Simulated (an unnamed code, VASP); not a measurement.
# The cost of calculations on Si23HO48

The system is a supercell of composition Si23HO48 with a charge of −1 per cell. A run at the HSE06 level (72 atoms, 1×1×1 k mesh) needed 6.7 min in the unnamed code, on 8 threads of an Intel Xeon at 2.5 GHz (Skylake/Cascade Lake), building on an earlier run.

Cell: 72 atoms, edges of 10.042, 10.042 and 11.019 Å, angles of 90°, 90° and 120°, 13.36 Å³ per atom. Single points with forces, run with the unnamed code. Settings: a 1×1×1 k mesh; spin-polarised; total moment held.

| Method | Basis | Gap (eV) | Largest force (eV/Å) | Net moment (μB) | Wall time | Hardware | Notes |
| --- | --- | --- | --- | --- | --- | --- | --- |
| PBE | PAW (an earlier set), 420 eV | 0.41 | 0.021 | 2.00 | 4.8 s | 8 threads, Arm Neoverse V2 | started from an earlier run |
| r²SCAN | PAW (an earlier set), 500 eV | 0.84 | 0.981 | 2.00 | 50 s | 8 threads, Intel Xeon at 2.5 GHz (Skylake/Cascade Lake) |  |
| HSE06 | PAW (an earlier set), 420 eV | 1.47 | 1.939 | 2.00 | 6.7 min | 8 threads, Intel Xeon at 2.5 GHz (Skylake/Cascade Lake) | started from an earlier run; also populations, field gradients and analysis of states |

No ratio to PBE is drawn for r²SCAN or HSE06, since the runs differ in hardware and settings. From PBE to HSE06 the gap goes from 0.41 to 1.47 eV.

The cell is the same as above. Single points with forces, stress, populations and fields on a grid, computed with VASP 6.6.1. Settings: a 1×1×1 k mesh; spin-polarised; total moment held.

| Method | Basis | Largest force (eV/Å) | Net moment (μB) | Hardware |
| --- | --- | --- | --- | --- |
| PBE | PAW (H, O, Si), 520 eV | 0.126 | 2.00 | 1 MPI rank, AMD EPYC (Zen 3) |
| r²SCAN | PAW (H, O, Si), 580 eV | 1.088 | 2.00 | 1 × NVIDIA H100 + 4 MPI ranks, AMD EPYC 7R13 (Zen 3) |

The HSE06 run was launched with `dft run input.yaml --threads 8 --pin off --max-ram 19783MiB --backend cpu --events-out ev --progress --plain --runs-dir out`.

Times are wall-clock times, each measured once on a shared host, where other jobs can slow it. The unnamed code was a development build of December 2026, and later builds may differ in speed. With spin, its times can include a search for a lower state. Gaps lie between the cell's highest filled and lowest empty level on the k mesh. The 1×1×1 mesh is coarse, and a denser one would cost more. The results hold for the settings shown, and need not be converged.
